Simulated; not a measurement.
# How long does CCSD(T) take for GaGeSiHO?

GaGeSiHO has 5 atoms, and is taken here with a charge of +1 and with spin multiplicity 2. A run at the CCSD(T)/def2-SVP level (101 basis functions) needed 46 s, on 2 threads of an Arm Neoverse V2. Every run below took under a minute.

Neighbour distances: Ge–Si 2.44 Å, Ga–O 1.95 Å, Si–O 1.59 Å, Si–H 1.50 Å. Single points, run with an electronic-structure code. Settings: unrestricted. Hardware for each run: 2 threads of an Arm Neoverse V2.

| Method | Basis | Energy (hartree) | Correlation energy (hartree) | Wall time | Notes |
| --- | --- | --- | --- | --- | --- |
| PBE0 | def2-TZVPD (200 functions) | −4366.27595 | – | 28 s | also forces |
| MP2 | def2-TZVPP (183 functions) | −4363.57644 | −0.71724 | 44 s | 24 frozen orbitals |
| CCSD(T) | def2-SVP (101 functions) | −4362.80482 | −0.66345 | 46 s | 24 frozen orbitals |

No ratio to PBE0/def2-TZVPD is drawn for MP2/def2-TZVPP or CCSD(T)/def2-SVP, since the runs differ in settings.

Another geometry was used too. Neighbour distances: Ge–Si 2.39 Å, Ga–O 1.99 Å, Si–O 1.58 Å, Si–H 1.47 Å. Single point, run with an electronic-structure code. Settings: def2-SVP (101 functions); unrestricted; no search from other starts. r²SCAN-D4 took 5.7 s on 2 threads of an Arm Neoverse V2. Result: energy −4366.20188 hartree.

The CCSD(T)/def2-SVP run was launched with `dft run input.yaml --threads 2 --pin off --max-ram 4350MiB --events-out events.jsonl --progress --plain --runs-dir runs`.

Times are wall-clock times, each measured once on a shared host, where other jobs can slow it. The times of the program are those of a development build of December 2026. Unless noted, its times include a search for a lower state from other starts. Results belong to these settings; their convergence is not shown here.
